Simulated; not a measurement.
What MP2 and PBE0 cost for NHO3

NHO3 has 5 atoms, and is taken here with a charge of −1 and with spin multiplicity 2. A run at the PBE0/def2-TZVPD level (166 basis functions) finished in 5.1 s, on 1 thread of an Arm Neoverse V1. Every run below took under ten seconds.

Neighbour distances: N–O 1.19 to 1.39 Å, O–H 0.97 Å. Single points, run with an electronic-structure code. Settings: STO-3G (21 functions); unrestricted. Each run used 1 thread of an Arm Neoverse V2.

Method    Energy (hartree)  Correlation energy (hartree)  Wall time  Notes
MP2       −275.58364        −0.13135                      0.12 s     4 frozen orbitals
CCSD      −275.61308        −0.16079                      0.24 s     4 frozen orbitals
CCSD(T)   −275.61842        −0.16613                      0.24 s     4 frozen orbitals
CCSDT     −275.61953        −0.16724                      0.93 s     4 frozen orbitals
CCSDT(Q)  −275.61972        −0.16742                      1.9 s      4 frozen orbitals

No ratio to MP2 is drawn for the higher levels, because of searches for a lower state. CCSDT(Q) lies 1.30 millihartree below CCSD(T).

Another geometry was used too. Neighbour distances: N–O 1.21 to 1.46 Å, O–H 0.99 Å. Single point, computed with an electronic-structure code. Settings: def2-TZVPD (166 functions); unrestricted; no search from other starts. PBE0 took 5.1 s on 1 thread of an Arm Neoverse V1. Result: energy −280.72040 hartree.

The PBE0/def2-TZVPD run was launched with:
    dft run input.yaml --threads 1 --pin off --max-ram 2610MiB --events-out events.jsonl --progress --plain --runs-dir runs

Times are wall-clock times, each measured once on a host shared with other jobs, which makes it rough. The times of the program are those of a development build of December 2026. Unless noted, its times include a search for a lower state from other starts. The results hold for the settings shown, and need not be converged.
